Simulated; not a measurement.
# AlPH5F at 2 levels of theory: results, times and hardware

AlPH5F has 8 atoms, and is taken here as neutral and with spin multiplicity 1. A geometry optimisation at the B3LYP/6-31G* level (63 basis functions) took 27 s, on 1 thread of an Arm Neoverse V2. Every run below took under a minute.

Neighbour distances at the start: Al–P 2.30 Å, P–H 1.42 Å, Al–H 1.59 Å, F–H 0.94 Å. No bond of normal length joins AlPH4 and HF, which come within 2.62 Å. Geometry optimisation, run with an electronic-structure code. Settings: 6-31G* (63 functions). B3LYP took 27 s on 1 thread of an Arm Neoverse V2. Result: energy −686.62960 hartree, dipole 1.07 D.

Neighbour distances at the start: Al–P 2.30 Å, P–H 1.44 Å, Al–H 1.60 Å, F–H 0.94 Å. No bond of normal length joins AlPH4 and HF, which come within 2.62 Å. Geometry optimisation, run with an electronic-structure code. Settings: def2-SVP (75 functions). revPBE-D4 took 21 s on 1 thread of an Arm Neoverse V2. Result: energy −686.22689 hartree, dipole 1.20 D.

The B3LYP/6-31G* run was launched with `dft run input.yaml --threads 1 --pin off --max-ram 2048MiB --backend cpu --events-out ev --progress --plain --runs-dir out`.

Each time is the wall time of a single run on a shared host, where other jobs can slow it. The times of the program are those of a development build of December 2026. Unless noted, its times include a search for a lower state from other starts. The results hold for the settings shown, and need not be converged.
